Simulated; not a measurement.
What PBE and CCSDT cost for CGeSi

CGeSi has 3 atoms, and is taken here as neutral and with spin multiplicity 3, which need not be its ground state. A run at the CCSDT/6-31G level (51 basis functions) took 36 s, on 1 thread of an Arm Neoverse V2. Every run below took under five minutes.

Neighbour distances: Ge–Si 2.28 Å, Si–C 1.69 Å. Single points, run with an electronic-structure code. Hardware for each run: 1 thread of an Arm Neoverse V2.

Method            Basis                   Energy (hartree)  Correlation energy (hartree)  Dipole (D)  Wall time  Notes
BLYP              cc-pVDZ (59 functions)  −2404.38881       –                             –           15 s       unrestricted
PBE               cc-pVDZ (59 functions)  −2403.82414       –                             –           17 s       unrestricted
r²SCAN            cc-pVDZ (59 functions)  −2404.27079       –                             1.84        54 s       unrestricted; also forces
HF                cc-pVDZ (59 functions)  −2401.94354       –                             –           8.0 s      unrestricted
B3LYP             cc-pVDZ (59 functions)  −2404.38757       –                             –           18 s       unrestricted
CAM-B3LYP         cc-pVDZ (59 functions)  −2404.41053       –                             –           14 s       unrestricted
PBE0              cc-pVDZ (59 functions)  −2403.89238       –                             2.12        14 s       unrestricted; also forces
B2PLYP            cc-pVDZ (59 functions)  −2403.73811       –                             –           26 s       20 frozen orbitals; unrestricted
MP2               cc-pVDZ (59 functions)  −2402.13159       −0.18805                      –           6.5 s      20 frozen orbitals; unrestricted
RPA@PBE           cc-pVDZ (59 functions)  −2402.32212       −0.47029                      –           18 s       20 frozen orbitals; unrestricted
SC-NEVPT2(10,10)  cc-pVDZ (59 functions)  −2402.16802       –                             –           64 s       frozen core; restricted open-shell
CCSD(T)           cc-pVDZ (59 functions)  −2402.20390       −0.26036                      –           36 s       20 frozen orbitals; unrestricted; also forces
CCSDT             6-31G (51 functions)    −2401.75002       −0.16011                      –           36 s       20 frozen orbitals; unrestricted

No ratio to PBE/cc-pVDZ is drawn for the higher levels, because of different settings or searches for a lower state. ⟨S²⟩ of the unrestricted determinant reaches 3.25, against 2.00 for a pure spin state. MP2/cc-pVDZ gives 72 % of the correlation energy of CCSD(T)/cc-pVDZ. The T1 diagnostic reaches 0.095, so coupled cluster is less dependable here than usual.

The CCSDT/6-31G run was launched with:
    dft run in.yaml --threads 1 --pin off --events-out ev --progress --plain --max-ram 2393MiB

Times are wall-clock times, each measured once on a shared host, where other jobs can slow it. The program was a development build of December 2026, and later builds may differ in speed. Unless noted, its times include a search for a lower state from other starts. The results hold for the settings shown, and need not be converged.
